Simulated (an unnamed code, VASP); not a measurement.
# How long does HSE06 take for Pb33S31?

The system is a supercell of composition Pb33S31 with a charge of +2 per cell. A run at the HSE06 level (64 atoms, 1×1×1 shifted k mesh) needed 35 s in the unnamed code, on one NVIDIA GB200 GPU and 8 threads of an Arm Neoverse V2.

Cell: 64 atoms, edges of 11.800 Å, angles of 90°, 25.67 Å³ per atom. Single point with forces, populations and analysis of states, computed with the unnamed code. Settings: plane waves to 420 eV with PAW; a 1×1×1 shifted k mesh; no spin polarisation; symmetry off. HSE06 took 35 s on one NVIDIA GB200 GPU and 8 threads of an Arm Neoverse V2. Result: largest force 0.079 eV/Å.

At one k point in this cell, the results of HSE06 may be off.

The cell is the same as above. Single point with forces, stress and fields on a grid, computed with VASP 6.6.1. Settings: plane waves to 400 eV with PAW (Pb_d, S); a 1×1×1 shifted k mesh; no spin polarisation; symmetry off; PBEsol with 1 MPI rank on an Intel Xeon 6975P-C (Granite Rapids). Result: largest force 0.061 eV/Å.

A busy host probably lengthened the run of PBEsol.

The HSE06 run was launched with `dft run in.yaml --threads 8 --pin off --max-ram 118750MiB --runs-dir r --events-out ev --progress --plain --backend cuda --devices 0, --max-vram 170GiB`.

Each time is the wall time of a single run on a host shared with other jobs, which makes it rough. Other jobs may have used the GPU too. The times of the unnamed code are those of a development build of December 2026. Results belong to these settings; their convergence is not shown here.
